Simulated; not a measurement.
# What HF and r²SCAN cost for CH5AlSi

CH5AlSi has 8 atoms, and is taken here with a charge of +1 and with spin multiplicity 2. A run at the r²SCAN-D4/def2-SVP level (75 basis functions) took 6.6 s, on 1 thread of an Intel Xeon Platinum 8259CL (Cascade Lake). Every run below took under ten seconds.

Neighbour distances include: Al–Si 2.51 Å, Al–C 1.97 Å, Si–H 1.49 Å, Al–H 1.55 Å. Single points, computed with an electronic-structure code. Settings: unrestricted. Each run used 1 thread of an Intel Xeon Platinum 8259CL (Cascade Lake).
- r²SCAN-D4 (def2-SVP, 75 functions; no search from other starts): 6.6 s; energy −572.37380 hartree
- HF (STO-3G, 28 functions): 0.46 s; energy −564.70165 hartree

No cost ratio is given, since the runs differ in settings.

The r²SCAN-D4/def2-SVP run was launched with `dft run input.yaml --threads 1 --pin off --max-ram 2610MiB --events-out events.jsonl --progress --plain --runs-dir runs`.

Times are wall-clock times, each measured once on a host shared with other jobs, which makes it rough. The times of the program are those of a development build of December 2026. Unless noted, its times include a search for a lower state from other starts. The results hold for the settings shown, and need not be converged.
